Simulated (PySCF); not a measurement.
The cost of calculations on C3H11FOSi2

C3H11FOSi2 (SMILES CCC(F)[SiH2]O[SiH3]) has 18 atoms, and is taken here as neutral and with spin multiplicity 1. An NMR calculation at the PBE0/pcSseg-1 level (188 basis functions) took 52 s in PySCF, on 1 thread of an Arm Neoverse N1. Every run below took under five minutes.

Neighbour distances include: Si–O 1.66 to 1.67 Å, Si–C 1.90 Å, C–F 1.40 Å, C–C 1.52 Å. NMR calculations, computed with PySCF 2.14.0 (with in-house routines). Settings: pcSseg-1 (188 functions); density fitting. Each one ran with 1 thread of an Arm Neoverse N1.

Method  Mean C shielding (ppm)  Mean H shielding (ppm)  HOMO–LUMO gap (eV)  Wall time  Notes
KT2     138.1                   27.79                   5.76                62 s
PBE0    140.6                   27.97                   8.19                52 s       continuum solvent, benzene; also field gradients

No ratio is drawn from the two times, since the runs differ in settings.

Times are wall-clock times, each measured once on a host shared with other jobs, which makes it rough. Results belong to these settings; their convergence is not shown here.
